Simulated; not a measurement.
What PBE and r²SCAN cost for BaAs3

The system is a crystal of composition BaAs3. A relaxation of cell and atoms at the r²SCAN level (8 atoms, 6×6×8 k mesh) needed 6.3 min, on 1 thread of a virtual AMD Turin (Zen 5). Every run below took under ten minutes.

Starting cell: 8 atoms, space group C2/m, edges of 6.454, 6.454 and 6.123 Å, angles of 108.3°, 108.3° and 74.9°, 28.26 Å³ per atom. Relaxations of cell and atoms, run with an electronic-structure code. Settings: a 6×6×8 k mesh; no spin polarisation.

Method      Basis        Relaxed volume (Å³/atom)  Gap (eV)  Wall time  Hardware
PBE-D3(BJ)  PAW, 420 eV  26.79                     none      8.7 min    1 thread, Arm Neoverse V1
r²SCAN      PAW, 500 eV  28.05                     none      6.3 min    1 thread, virtual AMD Turin (Zen 5)

No ratio is drawn from the two times, since the runs differ in hardware and settings.

The r²SCAN run was launched with:
    dft run input.yaml --threads 1 --pin off --max-ram 3072MiB --backend cpu --events-out ev --progress --plain --runs-dir out

Each time is the wall time of a single run on a shared host, where other jobs can slow it. The times of the program are those of a development build of December 2026. Results belong to these settings; their convergence is not shown here.
